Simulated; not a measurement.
# CH3BLi: results and run times by method

CH3BLi has 6 atoms, and is taken here as neutral and with spin multiplicity 2. A run at the r²SCAN-D4/def2-SVP level (52 basis functions) needed 1.7 s, on 1 thread of an Intel Xeon 6975P-C (Granite Rapids). Every run below took under ten seconds.

Neighbour distances include: B–C 1.35 Å, Li–C 2.14 Å, Li–B 2.34 Å, C–H 1.06 Å. Single points, run with an electronic-structure code. Settings: unrestricted. Each one ran with 1 thread of an Intel Xeon 6975P-C (Granite Rapids).

| Method | Basis | Energy (hartree) | Wall time | Notes |
| --- | --- | --- | --- | --- |
| r²SCAN-D4 | def2-SVP (52 functions) | −72.00853 | 1.7 s | no search from other starts |
| HF | STO-3G (18 functions) | −70.68755 | 0.12 s |  |

No ratio is drawn from the two times, since the runs differ in settings.

The r²SCAN-D4/def2-SVP run was launched with `dft run input.yaml --threads 1 --pin off --max-ram 2610MiB --events-out events.jsonl --progress --plain --runs-dir runs`.

Each time is the wall time of a single run on a shared host, where other jobs can slow it. The times of the program are those of a development build of December 2026. Unless noted, its times include a search for a lower state from other starts. The results hold for the settings shown, and need not be converged.
